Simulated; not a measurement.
# C4Ge3 at 6 levels of theory: results, times and hardware

C4Ge3 has 7 atoms, and is taken here as neutral and with spin multiplicity 1. A run at the CCSD(T)/def2-SVP level (152 basis functions) finished in 45 s, on 4 threads of an Arm Neoverse V2, building on an earlier run. Every run below took under a minute.

Neighbour distances: Ge–Ge 2.39 Å, Ge–C 1.87 to 2.44 Å, C–C 1.27 to 1.28 Å. Single points, computed with an electronic-structure code. Settings: no search from other starts; started from an earlier run. Hardware for each run: 4 threads of an Arm Neoverse V2.
- LDA (def2-TZVP, 268 functions): 2.4 s; energy −6372.49604 hartree, HOMO–LUMO gap 2.00 eV
- PBE-D4 (def2-TZVP, 268 functions; also forces): 4.9 s; energy −6382.22357 hartree, HOMO–LUMO gap 2.00 eV, dipole 2.12 D
- r²SCAN-D4 (def2-TZVP, 268 functions): 9.5 s; energy −6383.21423 hartree, HOMO–LUMO gap 2.18 eV
- PBE0-D4 (def2-TZVP, 268 functions): 9.0 s; energy −6382.35835 hartree, HOMO–LUMO gap 3.23 eV
- B2PLYP (def2-TZVP, 268 functions; 31 frozen orbitals): 13 s; energy −6382.10099 hartree
- CCSD(T) (def2-SVP, 152 functions; 31 frozen orbitals): 45 s; energy −6377.64103 hartree, correlation energy −1.19652 hartree

No ratio to PBE-D4/def2-TZVP is drawn for the higher levels, since the runs differ in settings.

The CCSD(T)/def2-SVP run was launched with `dft run in.yaml --threads 4 --pin off --events-out ev --progress --plain --max-ram 4787MiB`.

Each time is the wall time of a single run on a host shared with other jobs, which makes it rough. The program was a development build of December 2026, and later builds may differ in speed. The results hold for the settings shown, and need not be converged.
